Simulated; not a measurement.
# How long does r²SCAN take for AlNH3Se?

AlNH3Se (SMILES [NH+]1=[Se][AlH2-]1) has 6 atoms, and is taken here as neutral and with spin multiplicity 2. A run at the r²SCAN-D4/def2-SVP level (79 basis functions) needed 3.6 s, on 1 thread of an Intel Xeon Platinum 8259CL (Cascade Lake).

Neighbour distances include: Al–Se 2.50 Å, N–Se 1.83 Å, Al–N 1.83 Å, Al–H 1.53 Å. Single points, computed with an electronic-structure code. Settings: unrestricted. Each one ran with 1 thread of an Intel Xeon Platinum 8259CL (Cascade Lake).
- r²SCAN-D4 (def2-SVP, 79 functions; no search from other starts): 3.6 s; energy −2700.05346 hartree
- HF (STO-3G, 35 functions): 0.60 s; energy −2668.06138 hartree

No cost ratio is given, since the runs differ in settings.

The r²SCAN-D4/def2-SVP run was launched with `dft run input.yaml --threads 1 --pin off --max-ram 2610MiB --events-out events.jsonl --progress --plain --runs-dir runs`.

Each time is the wall time of a single run on a host shared with other jobs, which makes it rough. The program was a development build of December 2026, and later builds may differ in speed. Unless noted, its times include a search for a lower state from other starts. Results belong to these settings; their convergence is not shown here.
